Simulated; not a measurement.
# C2H3GaS2 at 3 levels of theory: results, times and hardware

C2H3GaS2 (SMILES [H][S+]=[S+][GaH-2][C]#C) has 8 atoms, and is taken here as neutral and with spin multiplicity 1. A run at the CCSD(T)/def2-SVP level (111 basis functions) took 20 s, on 2 threads of an Intel Xeon at 2.5 GHz (Skylake/Cascade Lake). Every run below took under a minute.

Neighbour distances include: Ga–S 2.23 Å, Ga–C 1.91 Å, S–S 2.12 Å, C–C 1.22 Å. Single points, computed with an electronic-structure code. Each one ran with 2 threads of an Intel Xeon at 2.5 GHz (Skylake/Cascade Lake).

| Method | Basis | Energy (hartree) | Correlation energy (hartree) | Wall time | Notes |
| --- | --- | --- | --- | --- | --- |
| MP2 | def2-TZVPP (236 functions) | −2796.69104 | −0.87070 | 18 s | 21 frozen orbitals |
| CCSD(T) | def2-SVP (111 functions) | −2795.98074 | −0.77712 | 20 s | 21 frozen orbitals |

No cost ratio is given, since the runs differ in settings.

Another geometry was used too. Neighbour distances include: Ga–S 2.26 Å, Ga–C 1.96 Å, S–S 2.07 Å, C–C 1.21 Å. Single point, computed with an electronic-structure code. Settings: def2-SVP (111 functions); no search from other starts. r²SCAN-D4 took 4.8 s on 2 threads of an Intel Xeon at 2.5 GHz (Skylake/Cascade Lake). Result: energy −2798.54975 hartree.

The CCSD(T)/def2-SVP run was launched with `dft run input.yaml --threads 2 --pin off --max-ram 4350MiB --events-out events.jsonl --progress --plain --runs-dir runs`.

Each time is the wall time of a single run on a host shared with other jobs, which makes it rough. The program was a development build of December 2026, and later builds may differ in speed. Unless noted, its times include a search for a lower state from other starts. The results hold for the settings shown, and need not be converged.
